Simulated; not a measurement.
# Timings for AuIn: PBEsol and r²SCAN

The system is a crystal of composition AuIn. A relaxation of cell and atoms at the r²SCAN level (2 atoms, 6×6×6 k mesh) needed 14 s, on 1 thread of an Arm Neoverse V1. Every run below took under a minute.

Starting cell: 2 atoms, space group Pm-3m, edges of 3.214 Å, angles of 90°, 16.60 Å³ per atom. Relaxation of cell and atoms, computed with an electronic-structure code. Settings: plane waves to 500 eV with PAW; a 6×6×6 k mesh; no spin polarisation. r²SCAN took 14 s on 1 thread of an Arm Neoverse V1. Result: relaxed volume 20.41 Å³/atom, no gap.

Starting cell: 2 atoms, space group Pm-3m, edges of 3.182 Å, angles of 90°, 16.11 Å³ per atom. Relaxation of cell and atoms, run with an electronic-structure code. Settings: plane waves to 420 eV with PAW; a 6×6×6 k mesh; no spin polarisation. PBEsol took 5.4 s on 1 thread of an Arm Neoverse V2. Result: relaxed volume 19.92 Å³/atom, no gap.

The r²SCAN run was launched with `dft run input.yaml --threads 1 --pin off --max-ram 2560MiB --backend cpu --events-out ev --progress --plain --runs-dir out`.

Each time is the wall time of a single run on a shared host, where other jobs can slow it. The program was a development build of December 2026, and later builds may differ in speed. Results belong to these settings; their convergence is not shown here.
